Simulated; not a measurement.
# What PBEsol and HSE06 cost for Hf30BiO64

The system is a supercell of composition Hf30BiO64 with a charge of −1 per cell. A run at the HSE06 level (95 atoms, 1×1×1 shifted k mesh) needed 76 s, on one NVIDIA GB200 GPU and 8 threads of an Arm Neoverse V2.

Cell: 95 atoms, edges of 10.457, 10.035 and 10.083 Å, angles of 90°, 11.14 Å³ per atom. Single point with forces, populations and analysis of states, run with an electronic-structure code. Settings: plane waves to 420 eV with PAW; a 1×1×1 shifted k mesh; no spin polarisation; symmetry off. HSE06 took 76 s on one NVIDIA GB200 GPU and 8 threads of an Arm Neoverse V2. Result: gap 0.24 eV, largest force 0.839 eV/Å.

At one k point in this cell, the results of HSE06 may be off. The forces show that the atoms are well away from equilibrium.

Starting cell: 95 atoms, edges of 10.457, 10.035 and 10.083 Å, angles of 90°, 11.14 Å³ per atom. Its atoms' positions may differ from those above. Relaxation of the atoms, computed with an electronic-structure code. Further output: populations. Settings: plane waves to 420 eV with PAW; a 1×1×1 shifted k mesh; no spin polarisation; symmetry off. PBEsol took 17 s on one NVIDIA GB200 GPU and 8 threads of an Arm Neoverse V2. Result: gap 0.02 eV.

The HSE06 run was launched with `dft run in.yaml --threads 8 --pin off --max-ram 118750MiB --runs-dir r --events-out ev --progress --plain --backend cuda --devices 0, --max-vram 170GiB`.

Each time is the wall time of a single run on a shared host, where other jobs can slow it. Other jobs may have used the GPU too. The times of the program are those of a development build of December 2026. Gaps lie between the cell's highest filled and lowest empty level on the k mesh. Results belong to these settings; their convergence is not shown here.
